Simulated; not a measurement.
# TeO2: results and run times by method

The system is a crystal of composition TeO2. A run at the HSE06 level (12 atoms, 4×4×2 k mesh) finished in 72 s, on 8 threads of an Intel Xeon Platinum 8259CL (Cascade Lake). Every run below took under five minutes.

Cell: 12 atoms, space group P2_12_12_1, edges of 4.297, 4.939 and 8.566 Å, angles of 90°, 15.15 Å³ per atom. Single points with forces and stress, computed with an electronic-structure code. Settings: no spin polarisation.

| Method | Basis | k mesh | Gap (eV) | Pressure (GPa) | Largest force (eV/Å) | Wall time | Hardware |
| --- | --- | --- | --- | --- | --- | --- | --- |
| PBEsol | PAW (an earlier set), 420 eV | 4×4×2 | 3.16 | 0.0 | 0.013 | 5.5 s | 3 threads, Intel Xeon at 2.3 GHz |
| r²SCAN | PAW (an earlier set), 500 eV | 6×6×4 | 3.41 | −1.0 | 0.466 | 5.8 s | 8 threads, AMD EPYC 9R45 (Zen 5) |
| HSE06 | PAW (an earlier set), 420 eV | 4×4×2 | 4.37 | −2.6 | 0.933 | 72 s | 8 threads, Intel Xeon Platinum 8259CL (Cascade Lake) |

No ratio to PBEsol is drawn for r²SCAN or HSE06, since the runs differ in hardware and settings. From PBEsol to HSE06 the gap goes from 3.16 to 4.37 eV.

Starting cell: 12 atoms, space group P2_12_12_1, edges of 4.407, 4.871 and 8.729 Å, angles of 90°, 15.62 Å³ per atom. Relaxations of cell and atoms, run with an electronic-structure code. Settings: a 6×6×4 k mesh; no spin polarisation.

| Method | Basis | Relaxed volume (Å³/atom) | Gap (eV) | Wall time | Hardware | Notes |
| --- | --- | --- | --- | --- | --- | --- |
| PBE | PAW (an earlier set), 420 eV | 17.05 | 2.96 | 60 s | 8 threads, AMD EPYC 9R45 (Zen 5) | also fields on a grid |
| r²SCAN | PAW (an earlier set), 500 eV | 15.85 | 3.52 | 55 s | 8 threads, Intel Xeon 6975P-C (Granite Rapids) |  |

No cost ratio is given, since the runs differ in hardware and settings.

The HSE06 run was launched with `dft run input.yaml --threads 8 --pin off --max-ram 22528MiB --backend cpu --events-out ev --progress --plain --runs-dir out`.

Each time is the wall time of a single run on a shared host, where other jobs can slow it. The program was a development build of December 2026, and later builds may differ in speed. Gaps are read on the k mesh, which can miss the band edges. The results hold for the settings shown, and need not be converged.
